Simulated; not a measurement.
# LiVOF4: results and run times by method

The system is a periodic cell of composition LiVOF4. A run at the r²SCAN level (14 atoms, 5×5×4 k mesh) took 1.9 min, on 1 thread of an Arm Neoverse V2. Every run below took under five minutes.

Cell: 14 atoms, space group P-1, edges of 5.402, 5.697 and 7.034 Å, angles of 104.5°, 96.3° and 112.2°, 13.50 Å³ per atom. Single points with forces, stress, populations and field gradients, run with an electronic-structure code. Settings: a 5×5×4 k mesh; no spin polarisation. Hardware for each run: 1 thread of an Arm Neoverse V2.

| Method | Basis | Gap (eV) | Pressure (GPa) | Largest force (eV/Å) | Wall time |
| --- | --- | --- | --- | --- | --- |
| PBE | PAW, 420 eV | 1.99 | −1.8 | 0.310 | 48 s |
| r²SCAN | PAW, 500 eV | 2.20 | −5.5 | 0.630 | 1.9 min |

No cost ratio is given, since the runs differ in settings.

The r²SCAN run was launched with `dft run input.yaml --threads 1 --pin off --max-ram 2560MiB --backend cpu --events-out ev --progress --plain --runs-dir out`.

Times are wall-clock times, each measured once on a host shared with other jobs, which makes it rough. The times of the program are those of a development build of December 2026. Gaps are read on the k mesh, which can miss the band edges. Results belong to these settings; their convergence is not shown here.
